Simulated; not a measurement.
# Timings for CaPb3: PBE and r²SCAN

The system is a crystal of composition CaPb3. A run at the r²SCAN level (4 atoms, 10×10×10 k mesh) took 55 s, on 1 thread of an Arm Neoverse V1. Every run below took under a minute.

Starting cell: 4 atoms, space group I4/mmm, edges of 6.471 Å, angles of 138.1°, 138.1° and 60.7°, 29.85 Å³ per atom. Relaxation of cell and atoms, run with an electronic-structure code. Settings: plane waves to 420 eV with PAW; a 6×6×6 k mesh; no spin polarisation. PBE took 35 s on 1 thread of an Arm Neoverse V1. Result: relaxed volume 30.80 Å³/atom, no gap.

Another cell: 4 atoms, space group I4/mmm, edges of 6.201 Å, angles of 133.5°, 133.5° and 67.9°, 30.86 Å³ per atom. Single point with forces and stress, computed with an electronic-structure code. Settings: plane waves to 500 eV with PAW; a 10×10×10 k mesh; no spin polarisation. r²SCAN took 55 s on 1 thread of an Arm Neoverse V1. Result: no gap, pressure −1.2 GPa.

The r²SCAN run was launched with `dft run input.yaml --threads 1 --pin off --max-ram 2560MiB --backend cpu --events-out ev --progress --plain --runs-dir out`.

Each time is the wall time of a single run on a host shared with other jobs, which makes it rough. The times of the program are those of a development build of December 2026. The results hold for the settings shown, and need not be converged.
